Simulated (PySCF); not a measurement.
# The cost of calculations on C5H2F2O2

C5H2F2O2 (SMILES O=C(F)c1cc(F)co1) has 11 atoms, and is taken here as neutral and with spin multiplicity 1. An NMR calculation at the PBE0/6-311+G(2d,p) level (255 basis functions) needed 35 s in PySCF, on 1 thread of an Arm Neoverse V1. Every run below took under a minute.

Neighbour distances: C–F 1.33 to 1.36 Å, C–O 1.18 to 1.35 Å, C–C 1.37 to 1.45 Å, C–H 1.07 Å. NMR calculations with field gradients, computed with PySCF 2.14.0 (with in-house routines). Settings: density fitting. Each one ran with 1 thread of an Arm Neoverse V1.
- CAM-B3LYP (pcSseg-1, 163 functions): 23 s; mean C shielding 35.9 ppm, mean H shielding 24.05 ppm, HOMO–LUMO gap 7.92 eV
- PBE0 (6-311+G(2d,p), 255 functions): 35 s; mean C shielding 45.4 ppm, mean H shielding 24.30 ppm, HOMO–LUMO gap 5.49 eV

No cost ratio is given, since the runs differ in settings.

Times are wall-clock times, each measured once on a shared host, where other jobs can slow it. Results belong to these settings; their convergence is not shown here.
